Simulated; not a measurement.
# What LDA and CCSD(T) cost for C2H9FO5W

C2H9FO5W (SMILES C[O][W]([OH])([OH])([OH])([F])[O]C) has 18 atoms, and is taken here as neutral and with spin multiplicity 1. A run at the CCSD(T)/def2-TZVPP level (430 basis functions) took 70 s, on one NVIDIA H100 GPU and 4 threads of an AMD EPYC 7R13 (Zen 3). Every run below took under five minutes.

Neighbour distances include: W–F 1.93 Å, W–O 1.85 to 1.92 Å, C–O 1.39 to 1.40 Å, O–H 0.96 Å. Single points, computed with an electronic-structure code. Settings: core potential. Each one ran with one NVIDIA H100 GPU and 4 threads of an AMD EPYC 7R13 (Zen 3).

| Method | Basis | Energy (hartree) | Correlation energy (hartree) | HOMO–LUMO gap (eV) | Dipole (D) | Wall time | Notes |
| --- | --- | --- | --- | --- | --- | --- | --- |
| LDA | def2-TZVPP (430 functions) | −621.03149 | – | 4.11 | – | 3.7 s |  |
| revPBE-D4 | def2-TZVPP (430 functions) | −625.11184 | – | 4.15 | – | 3.3 s |  |
| B97M-V | def2-TZVPP (430 functions) | −625.03264 | – | 4.64 | – | 6.0 s |  |
| r²SCAN-D4 | def2-TZVPP (430 functions) | −624.96291 | – | 4.52 | 0.56 | 4.3 s | also forces |
| HSE06-D4 | def2-TZVPP (430 functions) | −624.54635 | – | 5.61 | – | 7.5 s |  |
| PBE0-D4 | def2-TZVPP (430 functions) | −624.57327 | – | 6.40 | – | 4.4 s |  |
| ωB97X-V | def2-TZVPP (430 functions) | −624.94270 | – | 10.94 | – | 4.3 s |  |
| PBE-QIDH | def2-TZVPP (430 functions) | −624.38736 | – | – | – | 5.0 s | 8 frozen orbitals |
| MP2 | def2-QZVPP (807 functions) | −624.09974 | −2.53230 | – | – | 5.0 s | 8 frozen orbitals |
| RPA@PBE | def2-TZVPP (430 functions) | −624.89226 | −3.51225 | – | – | 4.3 s | 8 frozen orbitals |
| CCSD(T) | def2-TZVPP (430 functions) | −623.95675 | −2.41645 | – | – | 70 s | 8 frozen orbitals |

No ratio to LDA/def2-TZVPP is drawn for the higher levels, because of different settings or a GPU on a shared host.

The CCSD(T)/def2-TZVPP run was launched with `dft run in.yaml --threads 4 --pin off --events-out ev --progress --plain --max-ram 46080MiB --backend cuda --devices 0, --max-vram 37GiB`.

Times are wall-clock times, each measured once on a shared host, where other jobs can slow it. Other jobs may have used the GPU too. The times of the program are those of a development build of December 2026. Unless noted, its times include a search for a lower state from other starts. The results hold for the settings shown, and need not be converged.
